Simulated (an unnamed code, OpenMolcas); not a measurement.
# The cost of calculations on GeSiH5Cl

GeSiH5Cl (SMILES Cl[SiH2][GeH3]) has 8 atoms, and is taken here as neutral and with spin multiplicity 3, which need not be its ground state. A run at the CCSD(T)/cc-pVDZ level (88 basis functions) needed 2.0 min in the unnamed code, on 1 thread of an Arm Neoverse V1.

Neighbour distances: Ge–Si 2.38 Å, Si–Cl 2.06 Å, Ge–H 1.54 Å, Si–H 1.48 Å. Single points, computed with the unnamed code. Settings: cc-pVDZ (88 functions); unrestricted. Each run used 1 thread of an Arm Neoverse V1.

| Method | Energy (hartree) | Correlation energy (hartree) | Wall time | Notes |
| --- | --- | --- | --- | --- |
| BLYP | −2829.52426 | – | 27 s |  |
| PBE | −2828.83415 | – | 26 s |  |
| r²SCAN | −2829.42577 | – | 59 s |  |
| HF | −2826.48829 | – | 20 s |  |
| B3LYP | −2829.57373 | – | 32 s |  |
| HSE06 | −2828.94117 | – | 39 s |  |
| ωB97M-V | −2829.30087 | – | 5.5 min |  |
| PBE-QIDH | −2828.36580 | – | 31 s | 19 frozen orbitals |
| MP2 | −2826.84078 | −0.35249 | 19 s | 19 frozen orbitals |
| RPA@PBE | −2827.11831 | −0.68341 | 40 s | 19 frozen orbitals |
| CCSD(T) | −2826.91004 | −0.42175 | 2.0 min | 19 frozen orbitals |

No ratio to PBE is drawn for the higher levels, because of different settings or searches for a lower state. MP2 gives 84 % of the correlation energy of CCSD(T).

The geometry is the same as above. Single points, run with OpenMolcas 26.06. Settings: cc-pVDZ (88 functions). Each one ran with 1 thread of an Intel Xeon Platinum 8259CL (Cascade Lake).

| Method | Energy (hartree) | Dipole (D) | Notes |
| --- | --- | --- | --- |
| PBE | −2828.83414 | 1.19 | unrestricted |
| r²SCAN | −2829.42568 | 1.45 | unrestricted |
| HF | −2826.48829 | 2.63 | unrestricted |
| PBE0 | −2828.95499 | 1.55 | unrestricted |
| CCSD(T) | −2826.91006 | – | 19 frozen orbitals; restricted open-shell |

The CCSD(T) (unnamed code) run was launched with `dft run molecule.yaml --threads 1 --pin off --max-ram 3480MiB --events-out events.jsonl --progress --plain --runs-dir runs`.

Times are wall-clock times, each measured once on a shared host, where other jobs can slow it. The times of the unnamed code are those of a development build of December 2026. Unless noted, its times include a search for a lower state from other starts. The results hold for the settings shown, and need not be converged.
